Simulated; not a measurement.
# Timings for CH4FNO3: HF and r²SCAN

CH4FNO3 (SMILES O.O=C(F)NO) has 10 atoms, and is taken here as neutral and with spin multiplicity 1. A run at the r²SCAN-D4/def2-SVP level (104 basis functions) needed 1.6 s, on 2 threads of an Arm Neoverse V2. Every run below took under ten seconds.

Neighbour distances include: C–F 1.38 Å, N–O 1.39 Å, C–O 1.19 Å, C–N 1.32 Å. No bond of normal length joins CH2FNO2 and H2O, which come within 1.86 Å. Single points, run with an electronic-structure code. Each one ran with 2 threads of an Arm Neoverse V2.

| Method | Basis | Energy (hartree) | Wall time | Notes |
| --- | --- | --- | --- | --- |
| r²SCAN-D4 | def2-SVP (104 functions) | −420.21651 | 1.6 s | no search from other starts |
| HF | STO-3G (34 functions) | −412.92025 | 0.12 s |  |

No cost ratio is given, since the runs differ in settings.

The r²SCAN-D4/def2-SVP run was launched with `dft run input.yaml --threads 2 --pin off --max-ram 4350MiB --events-out events.jsonl --progress --plain --runs-dir runs`.

Times are wall-clock times, each measured once on a host shared with other jobs, which makes it rough. The times of the program are those of a development build of December 2026. Unless noted, its times include a search for a lower state from other starts. Results belong to these settings; their convergence is not shown here.
